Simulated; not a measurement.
# Cu16InGa15S32: results and run times by method

The system is a periodic cell of composition Cu16InGa15S32. A run at the HSE06 level (64 atoms, 1×1×1 k mesh) needed 31 s, on one NVIDIA GB300 GPU and 8 threads of an Arm Neoverse V2. Every run below took under a minute.

Cell: 64 atoms, edges of 10.585, 10.585 and 10.524 Å, angles of 90°, 18.42 Å³ per atom. Single point with forces, populations and analysis of states, run with an electronic-structure code. Settings: plane waves to 420 eV with PAW; a 1×1×1 k mesh; no spin polarisation. HSE06 took 31 s on one NVIDIA GB300 GPU and 8 threads of an Arm Neoverse V2. Result: gap 2.10 eV, largest force 0.661 eV/Å.

The forces show that the atoms are well away from equilibrium.

Starting cell: 64 atoms, space group P1, edges of 10.585, 10.585 and 10.517 Å, angles of 90°, 18.41 Å³ per atom. Relaxation of the atoms and part of the cell, run with an electronic-structure code. Further output: populations. Settings: plane waves to 420 eV with PAW; a 1×1×1 shifted k mesh; no spin polarisation; symmetry off. PBEsol took 8.2 s on one NVIDIA GB300 GPU and 8 threads of an Arm Neoverse V2. Result: relaxed volume 18.42 Å³/atom, gap 1.67 eV.

The HSE06 run was launched with `dft run in.yaml --threads 8 --pin off --max-ram 118750MiB --runs-dir r --events-out ev --progress --plain --backend cuda --devices 0,`.

Each time is the wall time of a single run on a shared host, where other jobs can slow it. Other jobs may have used the GPU too. The program was a development build of December 2026, and later builds may differ in speed. Gaps are read on the k mesh, which can miss the band edges. Results belong to these settings; their convergence is not shown here.
